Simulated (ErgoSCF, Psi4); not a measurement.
# What HF and MP2 cost for ZnHO

ZnHO (SMILES [OH][Zn]) has 3 atoms, and is taken here as neutral and with spin multiplicity 2. A run at the MP2/def2-TZVP level (85 basis functions) needed 3.3 s in Psi4, on 1 thread of an AMD EPYC 7R43 (Zen 3). Every run below took under a minute.

Neighbour distances: Zn–O 1.82 Å, O–H 0.96 Å. Single points, computed with ErgoSCF 3.8. Settings: def2-SVP (50 functions); unrestricted. Hardware for each run: 1 thread of an Arm Neoverse V2.

| Method | Energy (hartree) | Dipole (D) | Wall time |
| --- | --- | --- | --- |
| HF | −1852.92182 | 2.80 | 20 s |
| PBE0 | −1854.53753 | 2.05 | 29 s |

No ratio is drawn from the two times, since the runs differ in settings.

Another geometry was used too. Neighbour distances: Zn–O 1.78 Å, O–H 0.96 Å. Single point, computed with Psi4 1.11. Settings: def2-TZVP (85 functions); unrestricted; density fitting; density fitting for correlation. MP2 (6 frozen orbitals) took 3.3 s on 1 thread of an AMD EPYC 7R43 (Zen 3). Result: energy −1854.16314 hartree, correlation energy −0.89397 hartree.

The MP2/def2-TZVP run was launched with `python job.py`.

Times are wall-clock times, each measured once on a shared host, where other jobs can slow it. Results belong to these settings; their convergence is not shown here.
